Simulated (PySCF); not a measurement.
CH3F2NO at 2 levels of theory: results, times and hardware

CH3F2NO (SMILES N.O=C(F)F) has 8 atoms, and is taken here as neutral and with spin multiplicity 1. An NMR calculation at the PBE0/pcSseg-2 level (222 basis functions) needed 20 s in PySCF, on 1 thread of an Arm Neoverse V2. Every run below took under a minute.

Neighbour distances: C–F 1.31 Å, C–O 1.17 Å, N–H 1.02 Å. No bond of normal length joins CF2O and NH3, which come within 2.62 Å. TDDFT calculation with polarisability, run with PySCF 2.14.0 (with in-house routines). Settings: def2-SVPD (133 functions); density fitting. CAM-B3LYP (6 singlets and 2 triplets) took 11 s on 1 thread of an Arm Neoverse V2. Result: lowest singlet excitation 7.22 eV, HOMO–LUMO gap 10.85 eV.

The geometry is the same as above. NMR calculation with field gradients, run with PySCF 2.14.0 (with in-house routines). Settings: pcSseg-2 (222 functions); density fitting. PBE0 took 20 s on 1 thread of an Arm Neoverse V2. Result: mean C shielding 37.8 ppm, mean H shielding 31.09 ppm, HOMO–LUMO gap 8.63 eV.

Each time is the wall time of a single run on a host shared with other jobs, which makes it rough. Results belong to these settings; their convergence is not shown here.
